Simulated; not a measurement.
# Timings for C2H6AlFOSi: BLYP, CCSD(T) and more

C2H6AlFOSi has 12 atoms, and is taken here as neutral and with spin multiplicity 1. A run at the CCSD(T)/def2-TZVPP level (292 basis functions) finished in 3.6 min, on 4 threads of a virtual AMD Turin. Every run below took under five minutes.

Neighbour distances include: Al–Si 2.46 Å, Si–F 1.62 Å, Al–O 1.94 Å, Al–C 1.94 Å. Single points, computed with an electronic-structure code. Each one ran with 4 threads of a virtual AMD Turin.

| Method | Basis | Energy (hartree) | Correlation energy (hartree) | HOMO–LUMO gap (eV) | Dipole (D) | Wall time | Notes |
| --- | --- | --- | --- | --- | --- | --- | --- |
| BLYP-D4 | def2-TZVPP (292 functions) | −786.94362 | – | 3.13 | – | 3.6 s |  |
| revPBE-D4 | def2-TZVPP (292 functions) | −786.80870 | – | 3.10 | – | 3.4 s |  |
| B97M-V | def2-TZVPP (292 functions) | −786.79460 | – | 3.76 | – | 11 s |  |
| r²SCAN-D4 | def2-TZVPP (292 functions) | −786.80317 | – | 3.53 | 2.69 | 6.5 s | also forces |
| HSE06-D4 | def2-TZVPP (292 functions) | −786.45122 | – | 4.71 | – | 6.0 s |  |
| LC-ωPBE | def2-TZVPP (292 functions) | −786.65304 | – | 10.64 | – | 4.8 s |  |
| PBE0-D4 | def2-TZVPP (292 functions) | −786.47651 | – | 5.50 | – | 5.5 s |  |
| B2PLYP | def2-TZVPP (292 functions) | −786.57026 | – | – | – | 10 s | 14 frozen orbitals |
| MP2 | def2-QZVPP (548 functions) | −785.66727 | −1.07873 | – | – | 44 s | 14 frozen orbitals |
| RPA@PBE | def2-TZVPP (292 functions) | −786.12763 | −1.64923 | – | – | 8.5 s | 14 frozen orbitals |
| CCSD(T) | def2-TZVPP (292 functions) | −785.64563 | −1.08545 | – | – | 3.6 min | 14 frozen orbitals |

On like hardware and at like settings, B2PLYP/def2-TZVPP took about 2.8 times as long as BLYP-D4/def2-TZVPP, RPA@PBE/def2-TZVPP about 2.4 times and CCSD(T)/def2-TZVPP about 61 times. No ratio to BLYP-D4/def2-TZVPP is drawn for r²SCAN-D4/def2-TZVPP or MP2/def2-QZVPP, since the runs differ in settings.

Each time is the wall time of a single run on a shared host, where other jobs can slow it. The program was a development build of December 2026, and later builds may differ in speed. Unless noted, its times include a search for a lower state from other starts. The results hold for the settings shown, and need not be converged.
